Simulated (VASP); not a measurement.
# CrOBr: results and run times by method

The system is a periodic cell of composition CrOBr. A run at the r²SCAN+U level (6 atoms, 5×6×3 shifted k mesh) needed 23 min in VASP, with 1 MPI rank on an AMD EPYC (Zen 5).

Cell: 6 atoms, space group P1, edges of 3.737, 3.120 and 8.073 Å, angles of 90.7°, 89.1° and 89.6°, 15.69 Å³ per atom. Single points with forces, stress and populations, computed with VASP 6.6.1. Settings: a 5×6×3 shifted k mesh; spin-polarised.

| Method | Basis | Gap (eV) | Pressure (GPa) | Largest force (eV/Å) | Net moment (μB) | Wall time | Hardware | Notes |
| --- | --- | --- | --- | --- | --- | --- | --- | --- |
| LDA+U | PAW (Br, Cr_pv, O), 600 eV | 1.88 | 27.5 | 8.955 | 6.00 | 5.3 min | 1 MPI rank, Intel Xeon Platinum 8488C (Sapphire Rapids) | U = 6.86 eV on Cr |
| r²SCAN+U | PAW (Br, Cr_pv, O), 660 eV | 1.17 | 37.1 | 9.903 | 6.00 | 23 min | 1 MPI rank, AMD EPYC (Zen 5) | U = 6.86 eV on Cr |

No cost ratio is given, since the runs differ in hardware and settings. The forces show that the atoms are well away from equilibrium. The time of r²SCAN+U includes a first step with PBE, which took 5.9 min.

Each step of the r²SCAN+U run was launched with `mpirun -np 1 vasp_std > vasp.out`.

Each time is the wall time of a single run on a host shared with other jobs, which makes it rough. Gaps are read on the k mesh, which can miss the band edges. The results hold for the settings shown, and need not be converged.
